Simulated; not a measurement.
Timings for SbCl3: PBE, PBE0 and more

SbCl3 has 4 atoms, and is taken here with a charge of −1 and with spin multiplicity 2. A run at the PBE0-D4/def2-TZVPD level (194 basis functions) took 12 s, on 4 threads of an Intel Xeon Platinum 8259CL (Cascade Lake), building on an earlier run. Every run below took under a minute.

Neighbour distances: Sb–Cl 2.36 Å. Single points, run with an electronic-structure code. Settings: def2-TZVPD (194 functions); unrestricted; no search from other starts; core potential; started from an earlier run. Each one ran with 4 threads of an Intel Xeon Platinum 8259CL (Cascade Lake).

Method     Energy (hartree)  Wall time
PBE-D4     −1620.49212       7.5 s
r²SCAN-D4  −1621.05297       12 s
PBE0-D4    −1620.60541       12 s

No ratio to PBE-D4 is drawn for r²SCAN-D4 or PBE0-D4, because of a start from an earlier run. The highest filled level lies above zero in at least one run, where the extra charge is then held only by the finite basis.

The PBE0-D4 run was launched with:
    dft run in.yaml --threads 4 --pin off --events-out ev --progress --plain --max-ram 3916MiB

Each time is the wall time of a single run on a host shared with other jobs, which makes it rough. The times of the program are those of a development build of December 2026. The results hold for the settings shown, and need not be converged.
